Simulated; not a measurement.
SiNHBrCl: results and run times by method

SiNHBrCl (SMILES Cl.N#[Si]Br) has 5 atoms, and is taken here as neutral and with spin multiplicity 1. A run at the r²SCAN-D4/def2-SVP level (87 basis functions) finished in 1.4 s, on 2 threads of an Arm Neoverse V1.

Neighbour distances: Si–Br 2.18 Å, Si–N 1.56 Å, Cl–H 1.28 Å. No bond of normal length joins SiNBr and HCl, which come within 3.51 Å. Single points, computed with an electronic-structure code. Each run used 2 threads of an Arm Neoverse V1.

Method     Basis                    Energy (hartree)  Wall time  Notes
r²SCAN-D4  def2-SVP (87 functions)  −3378.43809       1.4 s      no search from other starts
HF         STO-3G (42 functions)    −3339.00387       0.20 s

No ratio is drawn from the two times, since the runs differ in settings.

The r²SCAN-D4/def2-SVP run was launched with:
    dft run input.yaml --threads 2 --pin off --max-ram 4350MiB --events-out events.jsonl --progress --plain --runs-dir runs

Times are wall-clock times, each measured once on a shared host, where other jobs can slow it. The times of the program are those of a development build of December 2026. Unless noted, its times include a search for a lower state from other starts. Results belong to these settings; their convergence is not shown here.
